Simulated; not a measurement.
# What r²SCAN and HSE06 cost for GeSi53

The system is a supercell of composition GeSi53 with a charge of −1 per cell. A run at the HSE06 level (54 atoms, 1×1×1 shifted k mesh) needed 2.7 min, on 8 threads of an Intel Xeon Platinum 8259CL (Cascade Lake), building on an earlier run. Every run below took under five minutes.

Cell: 54 atoms, edges of 11.603 Å, angles of 60°, 20.46 Å³ per atom. Single points with forces, computed with an electronic-structure code. Settings: spin-polarised; total moment held. Each one ran with 8 threads of an Intel Xeon Platinum 8259CL (Cascade Lake).

| Method | Basis | k mesh | Gap (eV) | Largest force (eV/Å) | Net moment (μB) | Wall time | Notes |
| --- | --- | --- | --- | --- | --- | --- | --- |
| r²SCAN | PAW (an earlier set), 500 eV | 2×2×2 shifted | none | 0.083 | 1.00 | 76 s |  |
| HSE06 | PAW (an earlier set), 420 eV | 1×1×1 shifted | – | 0.121 | – | 2.7 min | started from an earlier run; also populations, field gradients and analysis of states |

No cost ratio is given, since the runs differ in settings. At one k point in this cell, the results of HSE06 may be off.

The HSE06 run was launched with `dft run input.yaml --threads 8 --pin off --max-ram 18841MiB --backend cpu --events-out ev --progress --plain --runs-dir out`.

Times are wall-clock times, each measured once on a shared host, where other jobs can slow it. The program was a development build of December 2026, and later builds may differ in speed. With spin, its times can include a search for a lower state. The results hold for the settings shown, and need not be converged.
